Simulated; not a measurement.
# AlN2: results and run times by method

AlN2 has 3 atoms, and is taken here as neutral and with spin multiplicity 2. A run at the BCCD/cc-pVDZ level (46 basis functions) finished in 1.4 s, on 1 thread of an Intel Xeon 6975P-C (Granite Rapids).

Neighbour distances: Al–N 1.74 to 1.87 Å. Single points, run with an electronic-structure code.

| Method | Basis | Energy (hartree) | Correlation energy (hartree) | Wall time | Hardware | Notes |
| --- | --- | --- | --- | --- | --- | --- |
| PBE | cc-pVDZ (46 functions) | −351.43812 | – | 4.1 s | 1 thread, Intel Xeon 6975P-C (Granite Rapids) | unrestricted |
| r²SCAN | cc-pVDZ (46 functions) | −351.61401 | – | 9.0 s | 1 thread, Intel Xeon 6975P-C (Granite Rapids) | unrestricted |
| HF | cc-pVDZ (46 functions) | −350.64376 | – | 3.5 s | 1 thread, Intel Xeon 6975P-C (Granite Rapids) | unrestricted |
| B3LYP | cc-pVDZ (46 functions) | −351.71382 | – | 3.8 s | 1 thread, Intel Xeon 6975P-C (Granite Rapids) | unrestricted |
| PBE0 | cc-pVDZ (46 functions) | −351.45028 | – | 4.0 s | 1 thread, Intel Xeon 6975P-C (Granite Rapids) | unrestricted |
| ωB97M-V | cc-pVDZ (46 functions) | −351.64507 | – | 15 s | 1 thread, Intel Xeon 6975P-C (Granite Rapids) | unrestricted |
| PBE-QIDH | cc-pVDZ (46 functions) | −351.30813 | – | 9.0 s | 1 thread, Intel Xeon 6975P-C (Granite Rapids) | 7 frozen orbitals; unrestricted |
| MP2 | 6-31G* (49 functions) | −350.89944 | −0.27579 | 3.8 s | 1 thread, Intel Xeon 6975P-C (Granite Rapids) | no frozen orbitals; unrestricted; also forces |
| RPA@PBE | cc-pVDZ (46 functions) | −351.12661 | −0.55579 | 5.5 s | 1 thread, Intel Xeon 6975P-C (Granite Rapids) | 7 frozen orbitals; unrestricted |
| RPA@PBE | cc-pVTZ (94 functions) | −351.29783 | −0.68682 | 14 s | 1 × NVIDIA H100 + 2 threads, AMD EPYC 7R13 (Zen 3) | 7 frozen orbitals; unrestricted |
| BCCD | cc-pVDZ (46 functions) | −350.88007 | −0.34569 | 1.4 s | 1 thread, Intel Xeon 6975P-C (Granite Rapids) | 7 frozen orbitals; restricted open-shell; no search from other starts |

No ratio to PBE/cc-pVDZ is drawn for the higher levels, because of different hardware or settings or searches for a lower state. ⟨S²⟩ of the unrestricted determinant reaches 2.28, against 0.75 for a pure spin state.

Another geometry was used too. Neighbour distances: Al–N 1.75 to 1.86 Å. The geometry need not be a minimum. Single points, run with an electronic-structure code. Each one ran with 1 thread of an Intel Xeon 6975P-C (Granite Rapids).

| Method | Basis | Energy (hartree) | Wall time | Notes |
| --- | --- | --- | --- | --- |
| PBE | cc-pVDZ (46 functions) | −351.43843 | 21 s | unrestricted |
| FIC-NEVPT4(SD)(3,3) | STO-3G (19 functions) | −346.44719 | 1.6 s | frozen core; restricted open-shell |

No cost ratio is given, since the runs differ in settings. ⟨S²⟩ of the unrestricted determinant reaches 1.71, against 0.75 for a pure spin state.

The BCCD/cc-pVDZ run was launched with `dft run in.yaml --threads 1 --pin off --events-out ev --progress --plain --max-ram 2393MiB`.

Each time is the wall time of a single run on a shared host, where other jobs can slow it. Other jobs may have used the GPU too. The times of the program are those of a development build of December 2026. Unless noted, its times include a search for a lower state from other starts. The results hold for the settings shown, and need not be converged.
